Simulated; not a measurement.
# C6H9B: results and run times by method

C6H9B (SMILES BC1=CC=CCC1) has 16 atoms, and is taken here as neutral and with spin multiplicity 3, which need not be its ground state. A run at the PBE0/def2-SVPD level (212 basis functions) needed 9.9 s, on 2 threads of an Intel Xeon 6975P-C (Granite Rapids). Every run below took under a minute.

Neighbour distances: C–C 1.35 to 1.53 Å, B–C 1.53 Å, C–H 1.09 to 1.11 Å, B–H 1.21 Å. Single point, run with an electronic-structure code. Settings: def2-SVPD (212 functions); unrestricted. PBE0 took 9.9 s on 2 threads of an Intel Xeon 6975P-C (Granite Rapids). Result: energy −258.27730 hartree.

Another geometry was used too. Neighbour distances: C–C 1.34 to 1.53 Å, B–C 1.53 Å, C–H 1.08 to 1.10 Å, B–H 1.17 Å. Single point, computed with an electronic-structure code. Settings: def2-SVP (143 functions); unrestricted; no search from other starts. r²SCAN-D4 took 4.2 s on 2 threads of an Intel Xeon 6975P-C (Granite Rapids). Result: energy −258.42223 hartree.

The PBE0/def2-SVPD run was launched with `dft run input.yaml --threads 2 --pin off --max-ram 5220MiB --events-out events.jsonl --progress --plain --runs-dir runs`.

Each time is the wall time of a single run on a host shared with other jobs, which makes it rough. The times of the program are those of a development build of December 2026. Unless noted, its times include a search for a lower state from other starts. The results hold for the settings shown, and need not be converged.
